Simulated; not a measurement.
# C39H23F3O at 3 levels of theory: results, times and hardware

C39H23F3O (SMILES COc1ccc(-c2ccc(C#Cc3ccc(C#Cc4ccc(C#Cc5ccc(C(F)=C(F)F)cc5)cc4)cc3)cc2)cc1) has 66 atoms, and is taken here as neutral and with spin multiplicity 1. A run at the PBE0-D4/def2-SVP level (717 basis functions) needed 12 s, on one NVIDIA H100 GPU and 2 threads of an AMD EPYC 7R13 (Zen 3), building on an earlier run. Every run below took under a minute.

Neighbour distances: C–F 1.32 to 1.35 Å, C–O 1.36 to 1.42 Å, C–C 1.23 to 1.48 Å, C–H 1.10 to 1.11 Å. Single points, computed with an electronic-structure code. Settings: def2-SVP (717 functions); no search from other starts; density fitting; started from an earlier run. Hardware for each run: one NVIDIA H100 GPU and 2 threads of an AMD EPYC 7R13 (Zen 3).

| Method | Energy (hartree) | HOMO–LUMO gap (eV) | Dipole (D) | Wall time | Notes |
| --- | --- | --- | --- | --- | --- |
| PBE-D4 | −1871.06901 | 1.91 | 3.97 | 7.5 s | also forces |
| r²SCAN-D4 | −1872.19733 | 2.06 | – | 7.5 s |  |
| PBE0-D4 | −1871.15867 | 3.26 | – | 12 s |  |

No ratio to PBE-D4 is drawn for r²SCAN-D4 or PBE0-D4, since the runs differ in settings.

The PBE0-D4 run was launched with `dft run in.yaml --threads 2 --pin off --events-out ev --progress --plain --max-ram 32768MiB --backend cuda --devices 0, --max-vram 18GiB`.

Each time is the wall time of a single run on a host shared with other jobs, which makes it rough. Other jobs may have used the GPU too. The program was a development build of December 2026, and later builds may differ in speed. Results belong to these settings; their convergence is not shown here.
